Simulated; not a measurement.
# TlH at 3 levels of theory: results, times and hardware

The system is a crystal of composition TlH. A run at the HSE06 level (4 atoms, 6×6×4 k mesh) needed 57 s, on 2 threads of an Arm Neoverse N1. Every run below took under a minute.

Cell: 4 atoms, space group P6_3/mmc, edges of 3.724, 3.724 and 6.450 Å, angles of 90°, 90° and 120°, 19.37 Å³ per atom. Single points with forces and stress, computed with an electronic-structure code. Settings: no spin polarisation.

| Method | Basis | k mesh | Gap (eV) | Pressure (GPa) | Wall time | Hardware | Notes |
| --- | --- | --- | --- | --- | --- | --- | --- |
| PBE | PAW, 420 eV | 6×6×4 | none | 0.3 | 1.4 s | 4 threads, Arm Neoverse N1 | also fields on a grid |
| r²SCAN | PAW, 500 eV | 12×12×4 | none | 0.0 | 11 s | 2 threads, Arm Neoverse N1 | also bands on a path |
| HSE06 | PAW, 420 eV | 6×6×4 | none | −0.4 | 57 s | 2 threads, Arm Neoverse N1 | also fields on a grid |

No ratio to PBE is drawn for r²SCAN or HSE06, since the runs differ in hardware or settings.

Starting cell: 4 atoms, space group P6_3/mmc, edges of 3.756, 3.756 and 6.587 Å, angles of 90°, 90° and 120°, 20.12 Å³ per atom. Relaxation of cell and atoms, run with an electronic-structure code. Further output: fields on a grid. Settings: plane waves to 500 eV with PAW; a 12×12×4 k mesh; no spin polarisation. r²SCAN took 36 s on 2 threads of an Arm Neoverse N1. Result: relaxed volume 19.37 Å³/atom, no gap.

The HSE06 run was launched with `dft run input.yaml --threads 2 --pin off --max-ram 2211MiB --backend cpu --events-out ev --progress --plain --runs-dir out`.

Each time is the wall time of a single run on a shared host, where other jobs can slow it. The program was a development build of December 2026, and later builds may differ in speed. The results hold for the settings shown, and need not be converged.
